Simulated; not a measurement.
# CH5AlGaN: results and run times by method

CH5AlGaN has 9 atoms, and is taken here as neutral and with spin multiplicity 1. A run at the r²SCAN-D4/def2-SVP level (103 basis functions) needed 3.3 s, on 2 threads of an Intel Xeon at 2.5 GHz (Skylake/Cascade Lake). Every run below took under ten seconds.

Neighbour distances: Ga–Al 2.69 Å, C–N 1.14 Å, Al–H 1.56 to 1.67 Å, C–H 1.06 Å. No bond of normal length joins CHN and GaAlH4, which come within 2.53 Å. Single points, run with an electronic-structure code. Each run used 2 threads of an Intel Xeon at 2.5 GHz (Skylake/Cascade Lake).
- r²SCAN-D4 (def2-SVP, 103 functions; no search from other starts): 3.3 s; energy −2262.58812 hartree, HOMO–LUMO gap 4.25 eV
- HF (STO-3G, 42 functions): 1.7 s; energy −2233.72201 hartree

No ratio is drawn from the two times, since the runs differ in settings.

The r²SCAN-D4/def2-SVP run was launched with `dft run input.yaml --threads 2 --pin off --max-ram 4350MiB --events-out events.jsonl --progress --plain --runs-dir runs`.

Each time is the wall time of a single run on a shared host, where other jobs can slow it. The program was a development build of December 2026, and later builds may differ in speed. Unless noted, its times include a search for a lower state from other starts. The results hold for the settings shown, and need not be converged.
